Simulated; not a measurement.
# Timings for LaHO2: PBE, PBE0 and more

LaHO2 has 4 atoms, and is taken here as neutral and with spin multiplicity 3, which need not be its ground state. A run at the PBE0-D4/def2-TZVP level (108 basis functions) needed 9.0 s, on 2 threads of an Arm Neoverse V2.

Neighbour distances: La–O 2.15 Å, O–O 1.49 Å, La–H 2.16 Å. Single points, computed with an electronic-structure code. Settings: def2-TZVP (108 functions); unrestricted; no search from other starts; core potential. Each run used 2 threads of an Arm Neoverse V2.

| Method | Energy (hartree) | Wall time | Notes |
| --- | --- | --- | --- |
| PBE-D4 | −182.42242 | 3.4 s | started from an earlier run |
| r²SCAN-D4 | −182.48530 | 9.5 s | started from an earlier run |
| PBE0-D4 | −182.37099 | 9.0 s |  |

No ratio to PBE-D4 is drawn for r²SCAN-D4 or PBE0-D4, because of different settings or a start from an earlier run.

The PBE0-D4 run was launched with `dft run in.yaml --threads 2 --pin off --events-out ev --progress --plain --max-ram 4352MiB`.

Times are wall-clock times, each measured once on a host shared with other jobs, which makes it rough. The times of the program are those of a development build of December 2026. Results belong to these settings; their convergence is not shown here.
